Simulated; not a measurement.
C3H10NTa: results and run times by method

C3H10NTa has 15 atoms, and is taken here with a charge of −1 and with spin multiplicity 2. A run at the ωB97M-V/def2-TZVPD level (281 basis functions) finished in 7.2 min, on 4 threads of an Arm Neoverse V2. Every run below took under ten minutes.

Neighbour distances: Ta–N 1.76 Å, Ta–C 2.16 Å, N–H 1.01 Å, C–H 1.10 to 1.11 Å. Single point, run with an electronic-structure code. Settings: def2-SVPD (195 functions); unrestricted; no search from other starts; core potential. PBE0 took 20 s on 2 threads of an Arm Neoverse V1. Result: energy −231.75065 hartree.

Another geometry was used too. Neighbour distances: Ta–N 1.76 Å, Ta–C 2.16 Å, N–H 1.01 Å, C–H 1.10 Å. Single point, run with an electronic-structure code. Settings: def2-TZVPD (281 functions); unrestricted; core potential. ωB97M-V took 7.2 min on 4 threads of an Arm Neoverse V2. Result: energy −231.98897 hartree.

The ωB97M-V/def2-TZVPD run was launched with:
    dft run in.yaml --threads 4 --pin off --events-out ev --progress --plain --max-ram 11315MiB

Each time is the wall time of a single run on a host shared with other jobs, which makes it rough. The times of the program are those of a development build of December 2026. Unless noted, its times include a search for a lower state from other starts. The results hold for the settings shown, and need not be converged.
